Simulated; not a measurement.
# How long does CCSD(T) take for C2H5NSi?

C2H5NSi (SMILES C=[Si]=NC) has 9 atoms, and is taken here as neutral and with spin multiplicity 1. A run at the CCSD(T)/def2-TZVPP level (205 basis functions) needed 79 s, on 2 threads of an Arm Neoverse V1. Every run below took under five minutes.

Neighbour distances: Si–N 1.53 Å, Si–C 1.69 Å, C–N 1.41 Å, C–H 1.08 to 1.10 Å. Single points, run with an electronic-structure code. Settings: def2-TZVPP (205 functions). Hardware for each run: 2 threads of an Arm Neoverse V1.
- PBE-D4: 2.4 s; energy −423.11046 hartree
- r²SCAN-D4: 5.0 s; energy −423.31828 hartree
- B3LYP-D4: 2.9 s; energy −423.46027 hartree
- PBE0-D4: 3.3 s; energy −423.14239 hartree, HOMO–LUMO gap 4.74 eV
- ωB97M-V: 10 s; energy −423.34154 hartree
- CCSD(T) (8 frozen orbitals): 79 s; energy −422.69214 hartree, correlation energy −0.71675 hartree

On like hardware and at like settings, r²SCAN-D4 took about 2.1 times as long as PBE-D4, ωB97M-V about 4.2 times and CCSD(T) about 33 times.

The CCSD(T) run was launched with `dft run in.yaml --threads 2 --pin off --events-out ev --progress --plain --max-ram 4352MiB`.

Times are wall-clock times, each measured once on a shared host, where other jobs can slow it. The program was a development build of December 2026, and later builds may differ in speed. Unless noted, its times include a search for a lower state from other starts. The results hold for the settings shown, and need not be converged.
